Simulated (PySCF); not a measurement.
# The cost of calculations on GeH3F2

GeH3F2 has 6 atoms, and is taken here with a charge of −1 and with spin multiplicity 1. A TDDFT calculation at the CAM-B3LYP/def2-TZVPD level (161 basis functions) took 26 s in PySCF, on 1 thread of an Arm Neoverse N1. Every run below took under a minute.

Neighbour distances: Ge–F 1.91 Å, Ge–H 1.55 Å. TDDFT calculation with polarisability, run with PySCF 2.14.0 (with in-house routines). Settings: def2-TZVPD (161 functions); density fitting. CAM-B3LYP (6 singlets and 2 triplets) took 26 s on 1 thread of an Arm Neoverse N1. Result: lowest singlet excitation 6.93 eV, HOMO–LUMO gap 9.81 eV.

Another geometry was used too. Neighbour distances: Ge–F 1.83 to 1.91 Å, Ge–H 1.57 to 1.62 Å. Single point, computed with PySCF 2.14.0 (with in-house routines). Settings: def2-TZVPP (152 functions); density fitting. M06 took 4.4 s on 1 thread of an Arm Neoverse V1. Result: energy −2278.54547 hartree, HOMO–LUMO gap 7.58 eV.

Times are wall-clock times, each measured once on a shared host, where other jobs can slow it. The results hold for the settings shown, and need not be converged.
